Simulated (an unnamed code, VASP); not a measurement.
# What r²SCAN cost for Cs3TlCl6

The system is a crystal of composition Cs3TlCl6. A relaxation of cell and atoms at the r²SCAN+rVV10 level (10 atoms, 4×4×4 k mesh) finished in 1.9 min in the unnamed code, on 4 threads of an Intel Xeon 6975P-C (Granite Rapids).

Starting cell: 10 atoms, space group R-3, edges of 7.842 Å, angles of 64.1°, 37.18 Å³ per atom. Relaxation of cell and atoms, computed with the unnamed code. Settings: plane waves to 500 eV with PAW; a 4×4×4 k mesh; no spin polarisation. r²SCAN+rVV10 took 1.9 min on 4 threads of an Intel Xeon 6975P-C (Granite Rapids). Result: relaxed volume 36.56 Å³/atom, gap 3.09 eV.

The cell is the same as at the start above. Single point with forces and stress, computed with VASP 6.6.1. Settings: plane waves to 500 eV with PAW (Cl, Cs_sv, Tl_d); a 4×4×4 k mesh; no spin polarisation; PBEsol. Result: gap 2.61 eV, pressure 0.0 GPa, largest force 0.006 eV/Å.

The r²SCAN+rVV10 run was launched with `dft run input.yaml --threads 4 --pin off --max-ram 4608MiB --backend cpu --events-out ev --progress --plain --runs-dir out`.

Each time is the wall time of a single run on a shared host, where other jobs can slow it. The unnamed code was a development build of December 2026, and later builds may differ in speed. Gaps are read on the k mesh, which can miss the band edges. Results belong to these settings; their convergence is not shown here.
